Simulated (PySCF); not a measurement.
# The cost of calculations on C2H4N3

C2H4N3 (SMILES C1=[N+]=CNN1) has 9 atoms, and is taken here with a charge of +1 and with spin multiplicity 1. A run at the B3LYP-D3(BJ)/def2-TZVP level (179 basis functions) took 11 s in PySCF, on 1 thread of an Arm Neoverse N1.

Neighbour distances: N–N 1.34 Å, C–N 1.32 to 1.34 Å, N–H 1.02 Å, C–H 1.09 Å. Single points, computed with PySCF 2.14.0 (with in-house routines). Settings: def2-TZVP (179 functions); density fitting. Hardware for each run: 1 thread of an Arm Neoverse N1.

| Method | Energy (hartree) | HOMO–LUMO gap (eV) | Wall time |
| --- | --- | --- | --- |
| PBE-D3(BJ) | −242.40951 | 4.92 | 21 s |
| TPSS-D3(BJ) | −242.73238 | 5.23 | 30 s |
| B3LYP-D3(BJ) | −242.69168 | 7.07 | 11 s |
| BHandHLYP | −242.53513 | 10.32 | 11 s |
| PBE0-D3(BJ) | −242.41300 | 7.63 | 12 s |

At the same numerical settings on the same kind of machine, PBE0-D3(BJ) took about 0.55 times as long as PBE-D3(BJ). A ratio under one can come from fewer iterations or a quieter host. No ratio to PBE-D3(BJ) is drawn for TPSS-D3(BJ), since the runs differ in settings.

Each time is the wall time of a single run on a shared host, where other jobs can slow it. Results belong to these settings; their convergence is not shown here.
